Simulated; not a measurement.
# C4H12MoO at 3 levels of theory: results, times and hardware

C4H12MoO has 18 atoms, and is taken here with a charge of −1 and with spin multiplicity 2. A run at the HSE06-D4/def2-TZVPD level (336 basis functions) took 34 s, on 4 threads of an Arm Neoverse N1, building on an earlier run.

Neighbour distances: Mo–O 1.68 Å, Mo–C 2.12 to 2.21 Å, C–H 1.10 to 1.12 Å. Single points, run with an electronic-structure code. Settings: def2-TZVPD (336 functions); unrestricted; no search from other starts; core potential. Each one ran with 4 threads of an Arm Neoverse N1.
- PBE-D4 (started from an earlier run): 18 s; energy −302.95825 hartree
- HSE06-D4 (started from an earlier run): 34 s; energy −302.90845 hartree
- PBE0-D4: 40 s; energy −302.92409 hartree

No ratio to PBE-D4 is drawn for HSE06-D4 or PBE0-D4, because of different settings or a start from an earlier run. The highest filled level lies above zero in at least one run, where the extra charge is then held only by the finite basis.

The HSE06-D4 run was launched with `dft run in.yaml --threads 4 --pin off --events-out ev --progress --plain --max-ram 4787MiB`.

Times are wall-clock times, each measured once on a host shared with other jobs, which makes it rough. The program was a development build of December 2026, and later builds may differ in speed. Results belong to these settings; their convergence is not shown here.
